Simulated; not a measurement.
# Timings for C3H6O3SSi: HF and r²SCAN

C3H6O3SSi (SMILES O=C[SiH]1OCSCO1) has 14 atoms, and is taken here as neutral and with spin multiplicity 1. A run at the r²SCAN-D4/def2-SVP level (150 basis functions) needed 2.3 s, on 4 threads of an Arm Neoverse V2. Every run below took under ten seconds.

Neighbour distances include: C–S 1.82 Å, Si–O 1.64 Å, Si–C 1.91 Å, C–O 1.20 to 1.38 Å. Single points, computed with an electronic-structure code. Each run used 4 threads of an Arm Neoverse V2.

| Method | Basis | Energy (hartree) | Wall time | Notes |
| --- | --- | --- | --- | --- |
| r²SCAN-D4 | def2-SVP (150 functions) | −1030.60818 | 2.3 s | no search from other starts |
| HF | STO-3G (54 functions) | −1016.04652 | 0.24 s |  |

No ratio is drawn from the two times, since the runs differ in settings.

The r²SCAN-D4/def2-SVP run was launched with `dft run input.yaml --threads 4 --pin off --max-ram 7830MiB --events-out events.jsonl --progress --plain --runs-dir runs`.

Each time is the wall time of a single run on a host shared with other jobs, which makes it rough. The times of the program are those of a development build of December 2026. Unless noted, its times include a search for a lower state from other starts. Results belong to these settings; their convergence is not shown here.
